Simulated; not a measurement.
Al48SiN46: results and run times by method

The system is a supercell of composition Al48SiN46 with a charge of +1 per cell. A run at the HSE06 level (95 atoms, 1×1×1 shifted k mesh) finished in 39 s, on one NVIDIA H100 GPU and 4 threads of an AMD EPYC 7R13 (Zen 3), building on an earlier run.

Cell: 95 atoms, edges of 10.842, 10.842 and 10.035 Å, angles of 90°, 90° and 120°, 10.75 Å³ per atom. Single points with forces, computed with an electronic-structure code. Settings: a 1×1×1 shifted k mesh; spin-polarised; total moment held. Each run used one NVIDIA H100 GPU and 4 threads of an AMD EPYC 7R13 (Zen 3).

Method  Basis                         Gap (eV)  Largest force (eV/Å)  Net moment (μB)  Wall time  Notes
PBE     PAW (an earlier set), 420 eV  0.51      0.038                 1.00             3.1 s      started from an earlier run
r²SCAN  PAW (an earlier set), 500 eV  0.90      0.252                 1.00             4.7 s
HSE06   PAW (an earlier set), 420 eV  1.43      0.323                 1.00             39 s       started from an earlier run; also populations, field gradients and analysis of states

No ratio to PBE is drawn for r²SCAN or HSE06, since the runs differ in settings. From PBE to HSE06 the gap goes from 0.51 to 1.43 eV.

Each time is the wall time of a single run on a shared host, where other jobs can slow it. Other jobs may have used the GPU too. The times of the program are those of a development build of December 2026. With spin, its times can include a search for a lower state. Gaps lie between the cell's highest filled and lowest empty level on the k mesh. Results belong to these settings; their convergence is not shown here.
